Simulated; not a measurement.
# C10H23AlO: results and run times by method

C10H23AlO has 35 atoms, and is taken here with a charge of +1 and with spin multiplicity 2. A run at the PBE0-D4/def2-SVP level (287 basis functions) needed 77 s, on 4 threads of an Arm Neoverse V1. Every run below took under five minutes.

Neighbour distances include: Al–O 2.01 Å, Al–C 1.99 to 2.00 Å, C–O 1.44 to 1.45 Å, C–C 1.53 to 1.55 Å. Single points, run with an electronic-structure code. Settings: def2-SVP (287 functions); unrestricted; no search from other starts. Each run used 4 threads of an Arm Neoverse V1.

| Method | Energy (hartree) | Wall time | Notes |
| --- | --- | --- | --- |
| PBE-D4 | −711.12908 | 17 s | started from an earlier run |
| PBE0-D4 | −711.22611 | 77 s |  |

No cost ratio is given, since the runs differ in settings.

The PBE0-D4 run was launched with `dft run in.yaml --threads 4 --pin off --events-out ev --progress --plain --max-ram 6963MiB`.

Each time is the wall time of a single run on a host shared with other jobs, which makes it rough. The program was a development build of December 2026, and later builds may differ in speed. The results hold for the settings shown, and need not be converged.
